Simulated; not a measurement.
# Timings for C8H20O4Sn: PBE and PBE0

C8H20O4Sn has 33 atoms, and is taken here with a charge of +1 and with spin multiplicity 2. A run at the PBE0-D4/def2-SVP level (294 basis functions) needed 36 s, on 4 threads of an Arm Neoverse V2.

Neighbour distances: Sn–O 2.00 Å, C–O 1.43 Å, C–C 1.52 Å, C–H 1.11 to 1.12 Å. Single points, computed with an electronic-structure code. Settings: def2-SVP (294 functions); unrestricted; no search from other starts; core potential. Each run used 4 threads of an Arm Neoverse V2.

| Method | Energy (hartree) | Wall time | Notes |
| --- | --- | --- | --- |
| PBE-D4 | −830.60018 | 14 s | started from an earlier run |
| PBE0-D4 | −830.62249 | 36 s |  |

No cost ratio is given, since the runs differ in settings.

The PBE0-D4 run was launched with `dft run in.yaml --threads 4 --pin off --events-out ev --progress --plain --max-ram 6963MiB`.

Each time is the wall time of a single run on a host shared with other jobs, which makes it rough. The program was a development build of December 2026, and later builds may differ in speed. Results belong to these settings; their convergence is not shown here.
